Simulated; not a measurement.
# How long does r²SCAN take for GaBH2F2?

GaBH2F2 has 6 atoms, and is taken here as neutral and with spin multiplicity 1. A run at the r²SCAN-D4/def2-SVP level (84 basis functions) took 0.94 s, on 1 thread of an Intel Xeon 6975P-C (Granite Rapids). Every run below took under ten seconds.

Neighbour distances: Ga–F 1.80 Å, B–F 1.33 Å, B–H 1.17 Å. No bond of normal length joins BH2F and GaF, which come within 2.67 Å. Single points, computed with an electronic-structure code. Hardware for each run: 1 thread of an Intel Xeon 6975P-C (Granite Rapids).

| Method | Basis | Energy (hartree) | HOMO–LUMO gap (eV) | Wall time | Notes |
| --- | --- | --- | --- | --- | --- |
| r²SCAN-D4 | def2-SVP (84 functions) | −2150.12905 | 5.05 | 0.94 s | no search from other starts |
| HF | STO-3G (35 functions) | −2122.46358 | – | 0.66 s |  |

No cost ratio is given, since the runs differ in settings.

The r²SCAN-D4/def2-SVP run was launched with `dft run input.yaml --threads 1 --pin off --max-ram 2610MiB --events-out events.jsonl --progress --plain --runs-dir runs`.

Each time is the wall time of a single run on a host shared with other jobs, which makes it rough. The program was a development build of December 2026, and later builds may differ in speed. Unless noted, its times include a search for a lower state from other starts. The results hold for the settings shown, and need not be converged.
